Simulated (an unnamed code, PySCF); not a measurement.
# C6H5FOS at 4 levels of theory: results, times and hardware

C6H5FOS (SMILES C#CC1SCC(=O)C1F) has 14 atoms, and is taken here as neutral and with spin multiplicity 1. A run at the CCSD(T)/def2-SVP level (155 basis functions) needed 2.3 min in the unnamed code, on 2 threads of an Intel Xeon at 2.5 GHz (Skylake/Cascade Lake).

Neighbour distances include: C–S 1.84 to 1.87 Å, C–F 1.36 Å, C–O 1.20 Å, C–C 1.21 to 1.54 Å. Single points, computed with the unnamed code. Each one ran with 2 threads of an Intel Xeon at 2.5 GHz (Skylake/Cascade Lake).

| Method | Basis | Energy (hartree) | Correlation energy (hartree) | Wall time | Notes |
| --- | --- | --- | --- | --- | --- |
| MP2 | def2-TZVPP (360 functions) | −803.62457 | −1.58889 | 53 s | 13 frozen orbitals |
| CCSD(T) | def2-SVP (155 functions) | −802.79309 | −1.37040 | 2.3 min | 13 frozen orbitals |

No cost ratio is given, since the runs differ in settings.

Another geometry was used too. Neighbour distances include: C–S 1.82 to 1.84 Å, C–F 1.37 Å, C–O 1.19 Å, C–C 1.20 to 1.53 Å. TDDFT calculation with polarisability, computed with PySCF 2.14.0 (with in-house routines). Settings: def2-SVPD (233 functions); density fitting; PBE0 (6 singlets and 2 triplets). Result: lowest singlet excitation 4.17 eV, HOMO–LUMO gap 5.70 eV.

Another geometry was used too. Neighbour distances include: C–S 1.82 to 1.87 Å, C–F 1.38 Å, C–O 1.20 Å, C–C 1.20 to 1.54 Å. Single point, computed with the unnamed code. Settings: def2-SVP (155 functions); no search from other starts. r²SCAN-D4 took 7.2 s on 2 threads of an Intel Xeon at 2.5 GHz (Skylake/Cascade Lake). Result: energy −804.13833 hartree, HOMO–LUMO gap 3.39 eV.

The CCSD(T)/def2-SVP run was launched with `dft run input.yaml --threads 2 --pin off --max-ram 5220MiB --events-out events.jsonl --progress --plain --runs-dir runs`.

Times are wall-clock times, each measured once on a host shared with other jobs, which makes it rough. The times of the unnamed code are those of a development build of December 2026. Unless noted, its times include a search for a lower state from other starts. Results belong to these settings; their convergence is not shown here.
